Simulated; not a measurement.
# What PBE and CCSD(T) cost for C2H6B2FN

C2H6B2FN (SMILES CB(F)BC=N) has 12 atoms, and is taken here as neutral and with spin multiplicity 1. A run at the CCSD(T)/def2-TZVPP level (270 basis functions) needed 4.5 min, on 4 threads of an Arm Neoverse V1. Every run below took under five minutes.

Neighbour distances include: B–F 1.34 Å, C–N 1.28 Å, B–C 1.56 Å, B–B 1.69 Å. Single points, computed with an electronic-structure code. Each run used 4 threads of an Arm Neoverse V1.

| Method | Basis | Energy (hartree) | Correlation energy (hartree) | HOMO–LUMO gap (eV) | Dipole (D) | Wall time | Notes |
| --- | --- | --- | --- | --- | --- | --- | --- |
| PBE-D4 | def2-TZVPP (270 functions) | −283.88904 | – | 2.73 | 2.29 | 2.7 s | also forces |
| r²SCAN-D4 | def2-TZVPP (270 functions) | −284.08153 | – | 3.26 | 2.45 | 4.8 s | also forces |
| PBE0-D4 | def2-TZVPP (270 functions) | −283.91156 | – | 5.10 | – | 2.9 s |  |
| ωB97M-V | def2-TZVPP (270 functions) | −284.12563 | – | 9.44 | 2.59 | 12 s | also forces |
| ωB97X-V | def2-TZVPP (270 functions) | −284.15073 | – | 9.76 | – | 8.0 s |  |
| B2PLYP | def2-TZVPP (270 functions) | −284.01658 | – | – | – | 6.5 s | 6 frozen orbitals |
| MP2 | def2-QZVPP (522 functions) | −283.66677 | −1.04061 | – | – | 35 s | 6 frozen orbitals |
| CCSD(T) | def2-TZVPP (270 functions) | −283.66688 | −1.05339 | – | – | 4.5 min | 6 frozen orbitals |

On like hardware and at like settings, r²SCAN-D4/def2-TZVPP took about 1.8 times as long as PBE-D4/def2-TZVPP, and ωB97M-V/def2-TZVPP about 4.3 times. No ratio to PBE-D4/def2-TZVPP is drawn for the other higher levels, since the runs differ in settings.

The CCSD(T)/def2-TZVPP run was launched with `dft run in.yaml --threads 4 --pin off --events-out ev --progress --plain --max-ram 10444MiB`.

Each time is the wall time of a single run on a host shared with other jobs, which makes it rough. The program was a development build of December 2026, and later builds may differ in speed. Unless noted, its times include a search for a lower state from other starts. Results belong to these settings; their convergence is not shown here.
